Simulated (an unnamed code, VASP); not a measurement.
# Ge13Si3 at 3 levels of theory: results, times and hardware

The system is an interface cell of composition Ge13Si3. A run at the HSE06 level (16 atoms, 4×4×1 k mesh) needed 15 s in the unnamed code, on one NVIDIA GB300 GPU and 8 threads of an Arm Neoverse V2.

Cell: 16 atoms, edges of 3.842, 3.842 and 23.028 Å, angles of 90°. Single points with forces, populations and analysis of states, computed with the unnamed code. Settings: a 4×4×1 k mesh; no spin polarisation. Hardware for each run: one NVIDIA GB300 GPU and 8 threads of an Arm Neoverse V2.

| Method | Basis | Gap (eV) | Largest force (eV/Å) | Wall time |
| --- | --- | --- | --- | --- |
| r²SCAN | PAW, 500 eV | 0.38 | 0.034 | 2.6 s |
| HSE06 | PAW, 420 eV | 0.71 | 0.006 | 15 s |

No cost ratio is given, since the runs differ in settings.

The cell is the same as above. Single points with forces and stress, computed with VASP 6.6.1. Settings: no spin polarisation. Each run used 1 MPI rank on an AMD EPYC (Zen 5).

| Method | Basis | k mesh | Gap (eV) | Largest force (eV/Å) |
| --- | --- | --- | --- | --- |
| PBEsol | PAW (Ge_d, Si), 410 eV | 6×6×1 | 0.11 | 0.008 |
| r²SCAN | PAW (Ge_d, Si), 450 eV | 4×4×1 | 0.38 | 0.014 |

r²SCAN includes a first step with PBE.

Each step of the r²SCAN (VASP) run was launched with `mpirun -np 1 vasp_std > vasp.out`.

Times are wall-clock times, each measured once on a host shared with other jobs, which makes it rough. Other jobs may have used the GPU too. The unnamed code was a development build of December 2026, and later builds may differ in speed. Gaps lie between the cell's highest filled and lowest empty level on the k mesh. Results belong to these settings; their convergence is not shown here.
